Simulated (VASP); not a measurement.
# The cost of calculations on Li32O15

The system is a supercell of composition Li32O15 with a charge of +2 per cell. A run at the PBE0 level (47 atoms, 1×1×1 k mesh) took 4.3 min in VASP, on one NVIDIA H100 GPU and 1 MPI rank on an AMD EPYC 7R13 (Zen 3).

Cell: 47 atoms, edges of 7.933 Å, angles of 109.5°, 8.18 Å³ per atom. Single points with forces and stress, run with VASP 6.6.1. Settings: plane waves to 520 eV with PAW (Li_sv, O); no spin polarisation.

| Method | k mesh | Largest force (eV/Å) | Wall time | Hardware | Notes |
| --- | --- | --- | --- | --- | --- |
| PBEsol | 3×3×3 | 0.093 | 14 min | 1 MPI rank, Intel Xeon 6975P-C (Granite Rapids) | also fields on a grid |
| PBE0 | 1×1×1 | 0.026 | 4.3 min | 1 × NVIDIA H100 + 1 MPI rank, AMD EPYC 7R13 (Zen 3) | PRECFOCK = Fast |

No cost ratio is given, since the runs differ in hardware and settings. The time of PBE0 includes a first step with PBE, which took 44 s. A busy host probably lengthened the run of PBEsol.

Each step of the PBE0 run was launched with `mpirun -np 1 vasp_gam > vasp.out`.

Times are wall-clock times, each measured once on a host shared with other jobs, which makes it rough. Other jobs may have used the GPU too. The 1×1×1 mesh is coarse, and a denser one would cost more. The results hold for the settings shown, and need not be converged.
